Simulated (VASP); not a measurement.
# The cost of calculations on K4Br4

The system is a slab of composition K4Br4. A run at the HSE06 level (8 atoms, 4×4×1 k mesh) needed 92 min in VASP, with 1 MPI rank on an AMD EPYC (Zen 5).

Cell: 8 atoms, edges of 4.632, 4.632 and 22.825 Å, angles of 90°. Single points with forces and stress, run with VASP 6.6.1. Settings: plane waves to 400 eV with PAW (Br, K_sv); no spin polarisation.
- PBEsol (6×6×1 mesh): 8.4 min with 1 MPI rank on an Intel Xeon (Emerald Rapids); gap 4.40 eV, largest force 0.010 eV/Å
- HSE06 (4×4×1 mesh): 92 min with 1 MPI rank on an AMD EPYC (Zen 5); gap 5.56 eV, largest force 0.066 eV/Å

No cost ratio is given, since the runs differ in hardware and settings. The time of HSE06 includes a first step with PBE, which took 2.6 min.

Each step of the HSE06 run was launched with `mpirun -np 1 vasp_std > vasp.out`.

Times are wall-clock times, each measured once on a shared host, where other jobs can slow it. Gaps lie between the cell's highest filled and lowest empty level on the k mesh. Results belong to these settings; their convergence is not shown here.
